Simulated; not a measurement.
# What HF and r²SCAN cost for BNH4S2

BNH4S2 (SMILES SBNS) has 8 atoms, and is taken here as neutral and with spin multiplicity 1. A run at the r²SCAN-D4/def2-SVP level (84 basis functions) finished in 1.5 s, on 2 threads of an Intel Xeon at 2.7 GHz. Every run below took under ten seconds.

Neighbour distances include: N–S 1.72 Å, B–S 1.78 Å, B–N 1.40 Å, S–H 1.33 to 1.35 Å. Single points, run with an electronic-structure code. Each run used 2 threads of an Intel Xeon at 2.7 GHz.

| Method | Basis | Energy (hartree) | Wall time | Notes |
| --- | --- | --- | --- | --- |
| r²SCAN-D4 | def2-SVP (84 functions) | −878.02640 | 1.5 s | no search from other starts |
| HF | STO-3G (32 functions) | −866.84447 | 0.24 s |  |

No ratio is drawn from the two times, since the runs differ in settings.

The r²SCAN-D4/def2-SVP run was launched with `dft run input.yaml --threads 2 --pin off --max-ram 4350MiB --events-out events.jsonl --progress --plain --runs-dir runs`.

Times are wall-clock times, each measured once on a shared host, where other jobs can slow it. The program was a development build of December 2026, and later builds may differ in speed. Unless noted, its times include a search for a lower state from other starts. Results belong to these settings; their convergence is not shown here.
